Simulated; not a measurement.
# The cost of calculations on Mg2Cd3S2

The system is a crystal of composition Mg2Cd3S2. A run at the r²SCAN level (7 atoms, 12×12×4 k mesh) took 40 s, on 1 thread of an Intel Xeon 6975P-C (Granite Rapids). Every run below took under a minute.

Cell: 7 atoms, space group P-3m1, edges of 4.213, 4.213 and 12.432 Å, angles of 90°, 90° and 120°, 27.30 Å³ per atom. Single points with forces and stress, computed with an electronic-structure code. Settings: no spin polarisation. Each one ran with 1 thread of an Intel Xeon 6975P-C (Granite Rapids).
- PBE (plane waves to 420 eV with PAW; 6×6×2 mesh): 4.2 s; no gap, pressure 0.1 GPa, largest force 0.046 eV/Å
- r²SCAN (plane waves to 500 eV with PAW; 12×12×4 mesh): 40 s; no gap, pressure −1.3 GPa, largest force 0.168 eV/Å

No cost ratio is given, since the runs differ in settings.

The r²SCAN run was launched with `dft run input.yaml --threads 1 --pin off --max-ram 2560MiB --backend cpu --events-out ev --progress --plain --runs-dir out`.

Times are wall-clock times, each measured once on a host shared with other jobs, which makes it rough. The program was a development build of December 2026, and later builds may differ in speed. Results belong to these settings; their convergence is not shown here.
